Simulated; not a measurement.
# What PBE and r²SCAN cost for Sn2GeTe3

The system is a crystal of composition Sn2GeTe3. A run at the r²SCAN level (6 atoms, 8×8×6 k mesh) took 14 min, on 1 thread of an AMD EPYC 7R43 (Zen 3).

Cell: 6 atoms, space group Cm, edges of 7.699, 7.699 and 6.374 Å, angles of 112.7°, 112.7° and 33.4°, 31.73 Å³ per atom. Single points, run with an electronic-structure code. Settings: an 8×8×6 k mesh; no spin polarisation. Each run used 1 thread of an AMD EPYC 7R43 (Zen 3).
- PBE (plane waves to 420 eV with PAW; started from an earlier run; also analysis of states): 95 s; gap 0.31 eV
- r²SCAN (plane waves to 500 eV with PAW; also forces, stress, bands on a path, DOS, Bader charges and populations): 14 min; gap 0.49 eV, pressure −0.8 GPa, largest force 0.148 eV/Å

No ratio is drawn from the two times, since the runs differ in settings.

Starting cell: 6 atoms, space group Cm, edges of 6.688, 6.688 and 6.745 Å, angles of 123.3°, 123.3° and 46.9°, 29.41 Å³ per atom. Relaxation of cell and atoms, computed with an electronic-structure code. Settings: plane waves to 500 eV with PAW; a 6×6×4 k mesh; no spin polarisation. r²SCAN+rVV10 took 11 min on 2 threads of an Arm Neoverse V2. Result: relaxed volume 31.32 Å³/atom, no gap.

The r²SCAN run was launched with `dft run input.yaml --threads 1 --pin off --max-ram 2560MiB --backend cpu --events-out ev --progress --plain --runs-dir out`.

Times are wall-clock times, each measured once on a shared host, where other jobs can slow it. The program was a development build of December 2026, and later builds may differ in speed. Gaps are read on the k mesh, which can miss the band edges. The results hold for the settings shown, and need not be converged.
